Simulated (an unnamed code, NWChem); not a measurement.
BH2SF at 16 levels of theory: results, times and hardware

BH2SF has 5 atoms, and is taken here with a charge of +1 and with spin multiplicity 2. A run at the CCSD(T)/def2-SVPD level (86 basis functions) finished in 46 s in the unnamed code, on 1 thread of an Arm Neoverse V1.

Neighbour distances: B–S 1.79 Å, B–F 1.32 Å, S–H 1.34 Å, B–H 1.19 Å. Single points, run with the unnamed code. Settings: unrestricted. Each one ran with 1 thread of an Arm Neoverse V1.

Method    Basis                     Energy (hartree)  Correlation energy (hartree)  Wall time  Notes
BLYP      def2-SVPD (86 functions)  −523.53254        –                             21 s
PBE       def2-SVPD (86 functions)  −523.24234        –                             16 s
r²SCAN    def2-SVPD (86 functions)  −523.46379        –                             23 s
HF        def2-SVPD (86 functions)  −522.32407        –                             3.0 s
B3LYP     def2-SVPD (86 functions)  −523.57408        –                             11 s
PBE0      def2-SVPD (86 functions)  −523.28058        –                             11 s
ωB97M-V   def2-SVPD (86 functions)  −523.48826        –                             88 s
B2PLYP    def2-SVPD (86 functions)  −523.31622        –                             14 s       7 frozen orbitals
MP2       def2-SVPD (86 functions)  −522.70974        −0.38566                      2.9 s      7 frozen orbitals
RPA@PBE   def2-SVPD (86 functions)  −522.93451        −0.64899                      30 s       7 frozen orbitals
CCSD(T)   def2-SVPD (86 functions)  −522.75235        −0.42828                      46 s       7 frozen orbitals
CCSDT     STO-3G (21 functions)     −516.68586        −0.12078                      1.5 s      7 frozen orbitals
CCSDT(Q)  STO-3G (21 functions)     −516.68578        −0.12070                      2.0 s      7 frozen orbitals
CCSDTQ    STO-3G (21 functions)     −516.68558        −0.12051                      98 s       7 frozen orbitals
full CI   STO-3G (21 functions)     −516.68547        –                             94 s       7 frozen orbitals

No ratio to PBE/def2-SVPD is drawn for the higher levels, because of different settings or searches for a lower state. MP2/def2-SVPD gives 90 % of the correlation energy of CCSD(T)/def2-SVPD.

The geometry is the same as above. Single points, computed with NWChem 7.3.0. Settings: unrestricted.

Method  Basis                      Energy (hartree)  Correlation energy (hartree)  Hardware
PBE     def2-TZVP (111 functions)  −523.52109        –                             1 thread, Intel Xeon Platinum 8488C (Sapphire Rapids)
B3LYP   def2-SVP                   −523.56463        –                             1 thread, AMD EPYC 9R45 (Zen 5)
MP3     6-31G** (56 functions)     −522.90052        −0.38093                      1 thread, Intel Xeon Platinum 8581C (Emerald Rapids)

No ratio to PBE/def2-TZVP is drawn for B3LYP/def2-SVP or MP3/6-31G**, since the runs differ in hardware and settings.

The CCSD(T)/def2-SVPD run was launched with:
    dft run run.yaml --threads 1 --pin off --max-ram 2610MiB --events-out events.jsonl --progress --plain --runs-dir runs

Each time is the wall time of a single run on a shared host, where other jobs can slow it. The times of the unnamed code are those of a development build of December 2026. Unless noted, its times include a search for a lower state from other starts. Results belong to these settings; their convergence is not shown here.
